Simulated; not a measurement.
# What PBE and CCSD(T) cost for SnH2O3

SnH2O3 has 6 atoms, and is taken here as neutral and with spin multiplicity 1. A run at the CCSD(T)/def2-TZVPP level (171 basis functions) finished in 56 s, on 4 threads of an Arm Neoverse V1, building on an earlier run.

Neighbour distances: Sn–O 2.31 to 2.33 Å, O–O 1.30 Å, Sn–H 1.82 Å, O–H 0.99 Å. Single points, run with an electronic-structure code. Settings: no search from other starts; core potential; started from an earlier run. Hardware for each run: 4 threads of an Arm Neoverse V1.
- BLYP-D4 (def2-TZVP, 155 functions): 1.1 s; energy −441.05675 hartree, HOMO–LUMO gap 0.73 eV
- PBE-D4 (def2-TZVP, 155 functions; also forces): 1.3 s; energy −440.89027 hartree, HOMO–LUMO gap 0.68 eV, dipole 1.73 D
- r²SCAN-D4 (def2-TZVP, 155 functions): 2.1 s; energy −441.07156 hartree, HOMO–LUMO gap 1.05 eV
- HSE06-D4 (def2-TZVP, 155 functions): 1.5 s; energy −440.84164 hartree, HOMO–LUMO gap 2.51 eV
- PBE0-D4 (def2-TZVP, 155 functions): 1.5 s; energy −440.85265 hartree, HOMO–LUMO gap 3.29 eV
- CCSD(T) (def2-TZVPP, 171 functions; 7 frozen orbitals): 56 s; energy −440.06315 hartree, correlation energy −1.11368 hartree

No ratio to PBE-D4/def2-TZVP is drawn for the higher levels, since the runs differ in settings.

The CCSD(T)/def2-TZVPP run was launched with `dft run in.yaml --threads 4 --pin off --events-out ev --progress --plain --max-ram 3916MiB`.

Each time is the wall time of a single run on a host shared with other jobs, which makes it rough. The program was a development build of December 2026, and later builds may differ in speed. The results hold for the settings shown, and need not be converged.
